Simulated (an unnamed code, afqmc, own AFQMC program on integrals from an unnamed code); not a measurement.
ScNH2Cl2: results and run times by method

ScNH2Cl2 has 6 atoms, and is taken here with a charge of +1 and with spin multiplicity 2.

Neighbour distances: Sc–Cl 2.30 Å, Sc–N 1.92 Å, N–H 1.02 Å. The geometry need not be a minimum. Single points, run with the unnamed code. Settings: unrestricted.

Method   Basis                       Energy (hartree)  Correlation energy (hartree)  Wall time  Hardware                                           Notes
PBE      def2-TZVP (162 functions)   −1736.29925       –                             47 s       1 thread, AMD EPYC 7R13 (Zen 3)
r²SCAN   def2-TZVP (162 functions)   −1736.83696       –                             1.9 min    1 thread, AMD EPYC 7R13 (Zen 3)
B3LYP    def2-TZVP (162 functions)   −1736.99970       –                             87 s       1 thread, AMD EPYC 7R13 (Zen 3)
PBE0     def2-TZVP (162 functions)   −1736.39364       –                             37 s       1 thread, AMD EPYC 7R13 (Zen 3)
ωB97M-V  def2-TZVP (162 functions)   −1736.83206       –                             48 s       1 thread, AMD EPYC 7R13 (Zen 3)
B2PLYP   def2-TZVP (162 functions)   −1736.41396       –                             38 s       1 thread, AMD EPYC 7R13 (Zen 3)                    20 frozen orbitals
CCSD(T)  def2-TZVPP (207 functions)  −1735.02277       −0.68623                      26 s       1 × NVIDIA H100 + 1 thread, AMD EPYC 7R13 (Zen 3)  20 frozen orbitals
CCSD(T)  def2-QZVPP (350 functions)  −1735.11777       −0.73935                      71 s       1 × NVIDIA H100 + 1 thread, AMD EPYC 7R13 (Zen 3)  20 frozen orbitals

No ratio to PBE/def2-TZVP is drawn for the higher levels, because of different hardware or settings or searches for a lower state.

The geometry is the same as above. Single point, computed with afqmc (an in-house AFQMC program). Settings: def2-TZVP (162 functions); unrestricted; 23 correlated electrons; integrals made beforehand. AFQMC/CISD (phaseless, with the CISD trial state; statistical error 0.78 millihartree) result: energy −1735.00171 hartree.

The AFQMC/CISD/def2-TZVP run was launched with:
    afqmc ham --method phaseless --trial cisd --walkers 400 --populations 10 --least-time 60 --time-step 0.005 --steps-per-block 50 --equilibration-blocks 40 --max-blocks 4000 --target-error 0.00029 --factor-cut 1e-05 --start spin_pure --seed 5623 --release-times 0.24,0.48,0.8,1.2 --release-step 0.04 --release-every 5 --taylor-order 6

Times are wall-clock times, each measured once on a host shared with other jobs, which makes it rough. Other jobs may have used the GPU too. The unnamed code was a development build of December 2026, and later builds may differ in speed. Unless noted, its times include a search for a lower state from other starts. Results belong to these settings; their convergence is not shown here.
